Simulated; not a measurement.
# How long does revPBE0 take for CH2O2S2?

CH2O2S2 (SMILES OC1(O)SS1) has 7 atoms, and is taken here as neutral and with spin multiplicity 3, which need not be its ground state. A run at the revPBE0-D4/cc-pVTZ-DK level (186 basis functions) took 51 s, on 2 threads of an Intel Xeon at 2.5 GHz. Every run below took under a minute.

Neighbour distances: S–S 2.02 Å, C–S 1.78 to 1.88 Å, C–O 1.33 to 1.55 Å, O–H 0.96 to 0.99 Å. The geometry need not be a minimum. Single point with forces, run with an electronic-structure code. Settings: cc-pVTZ-DK (186 functions); unrestricted. revPBE0-D4 took 51 s on 2 threads of an Intel Xeon at 2.5 GHz. Result: energy −988.20028 hartree, dipole 2.22 D.

Another geometry was used too. Neighbour distances: S–S 2.03 Å, C–S 1.69 to 1.74 Å, C–O 1.24 to 1.52 Å, O–H 0.90 to 0.92 Å. The geometry need not be a minimum. Single point with forces, run with an electronic-structure code. Settings: def2-SVPD (136 functions); unrestricted. SVWN5 took 4.0 s on 2 threads of an Intel Xeon at 2.5 GHz. Result: energy −981.50753 hartree, dipole 1.18 D.

The revPBE0-D4/cc-pVTZ-DK run was launched with `dft run in.yaml --threads 2 --pin off --events-out ev --progress --plain --max-ram 4352MiB`.

Each time is the wall time of a single run on a host shared with other jobs, which makes it rough. The times of the program are those of a development build of December 2026. Unless noted, its times include a search for a lower state from other starts. Results belong to these settings; their convergence is not shown here.
